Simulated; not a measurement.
# Sn15Si113: results and run times by method

The system is a periodic cell of composition Sn15Si113. A run at the HSE06+SOC level (128 atoms, 1×1×1 k mesh) needed 12 min, on one NVIDIA GB200 GPU and 8 threads of an Arm Neoverse V2.

Cell: 128 atoms, space group P1, edges of 15.720 Å, angles of 60°, 21.46 Å³ per atom. Single point with forces, populations and analysis of states, run with an electronic-structure code. Settings: plane waves to 420 eV with PAW; a 1×1×1 k mesh; noncollinear spin. HSE06+SOC took 12 min on one NVIDIA GB200 GPU and 8 threads of an Arm Neoverse V2. Result: gap 0.87 eV, largest force 0.199 eV/Å.

Starting cell: 128 atoms, space group P1, edges of 15.742 Å, angles of 60°, 21.55 Å³ per atom. Relaxation of the atoms and part of the cell, computed with an electronic-structure code. Further output: populations. Settings: plane waves to 420 eV with PAW; a 1×1×1 shifted k mesh; no spin polarisation. PBEsol took 7.3 s on one NVIDIA GB200 GPU and 8 threads of an Arm Neoverse V2. Result: relaxed volume 21.46 Å³/atom, gap 0.51 eV.

The HSE06+SOC run was launched with `dft run in.yaml --threads 8 --pin off --max-ram 118750MiB --runs-dir r --events-out ev --progress --plain --backend cuda --devices 0, --max-vram 170GiB`.

Times are wall-clock times, each measured once on a host shared with other jobs, which makes it rough. Other jobs may have used the GPU too. The program was a development build of December 2026, and later builds may differ in speed. With spin, its times can include a search for a lower state. Gaps are read on the k mesh, which can miss the band edges. Results belong to these settings; their convergence is not shown here.
